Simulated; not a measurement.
# Timings for CrN4H10S2O8: PBE and r²SCAN

The system is a periodic cell of composition CrN4H10S2O8. A relaxation of the atoms at the r²SCAN level (25 atoms, 4×4×3 k mesh) needed 2.9 min, on 4 threads of an AMD EPYC 7R43 (Zen 3). Every run below took under ten minutes.

Starting cell: 25 atoms, space group P-1, edges of 5.457, 5.709 and 7.266 Å, angles of 91.8°, 103.5° and 97.6°, 8.71 Å³ per atom. Relaxations of the atoms, computed with an electronic-structure code. Further output: populations, fields on a grid and field gradients. Settings: a 4×4×3 k mesh; no spin polarisation.

| Method | Basis | Gap (eV) | Wall time | Hardware |
| --- | --- | --- | --- | --- |
| PBE | PAW, 420 eV | none | 7.5 min | 1 thread, Intel Xeon Platinum 8259CL (Cascade Lake) |
| r²SCAN | PAW, 500 eV | 0.34 | 2.9 min | 4 threads, AMD EPYC 7R43 (Zen 3) |

No cost ratio is given, since the runs differ in hardware and settings.

The r²SCAN run was launched with `dft run input.yaml --threads 4 --pin off --max-ram 8192MiB --backend cpu --events-out ev --progress --plain --runs-dir out`.

Times are wall-clock times, each measured once on a host shared with other jobs, which makes it rough. The times of the program are those of a development build of December 2026. Gaps are read on the k mesh, which can miss the band edges. The results hold for the settings shown, and need not be converged.
